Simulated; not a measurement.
# C2H8FNSi at 2 levels of theory: results, times and hardware

C2H8FNSi has 13 atoms, and is taken here with a charge of +1 and with spin multiplicity 2. A run at the ωB97/x2c-TZVPPall level (278 basis functions) finished in 39 s, on 4 threads of an Arm Neoverse V1. Every run below took under a minute.

Neighbour distances include: Si–C 1.91 Å, C–F 1.44 Å, C–N 1.41 Å, C–C 1.51 Å. Single points, computed with an electronic-structure code. Settings: unrestricted. Each run used 4 threads of an Arm Neoverse V1.

| Method | Basis | Energy (hartree) | Wall time | Notes |
| --- | --- | --- | --- | --- |
| ωB97 | x2c-TZVPPall (278 functions) | −525.55656 | 39 s |  |
| ωB97X-V | def2-SVPD (171 functions) | −524.36867 | 38 s | also forces |

No ratio is drawn from the two times, since the runs differ in settings.

The ωB97/x2c-TZVPPall run was launched with `dft run in.yaml --threads 4 --pin off --events-out ev --progress --plain --max-ram 10444MiB`.

Times are wall-clock times, each measured once on a host shared with other jobs, which makes it rough. The program was a development build of December 2026, and later builds may differ in speed. Unless noted, its times include a search for a lower state from other starts. Results belong to these settings; their convergence is not shown here.
